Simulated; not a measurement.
The cost of calculations on CH4ClSi

CH4ClSi has 7 atoms, and is taken here with a charge of −1 and with spin multiplicity 1. A run at the r²SCAN-D4/def2-SVPD level (103 basis functions) took 0.70 s, on 2 threads of an Intel Xeon 6975P-C (Granite Rapids).

Neighbour distances: Si–C 1.70 Å, Si–H 1.43 Å, C–H 1.09 Å. No bond of normal length joins CH2Si, Cl, H and H, which come within 0.78 Å. Single points, computed with an electronic-structure code. Hardware for each run: 2 threads of an Intel Xeon 6975P-C (Granite Rapids).

Method     Basis                      Energy (hartree)  Wall time  Notes
r²SCAN-D4  def2-SVPD (103 functions)  −789.75412        0.70 s     no search from other starts
HF         STO-3G (27 functions)      −779.50029        0.08 s

No cost ratio is given, since the runs differ in settings.

The r²SCAN-D4/def2-SVPD run was launched with:
    dft run input.yaml --threads 2 --pin off --max-ram 4350MiB --events-out events.jsonl --progress --plain --runs-dir runs

Each time is the wall time of a single run on a host shared with other jobs, which makes it rough. The times of the program are those of a development build of December 2026. Unless noted, its times include a search for a lower state from other starts. Results belong to these settings; their convergence is not shown here.
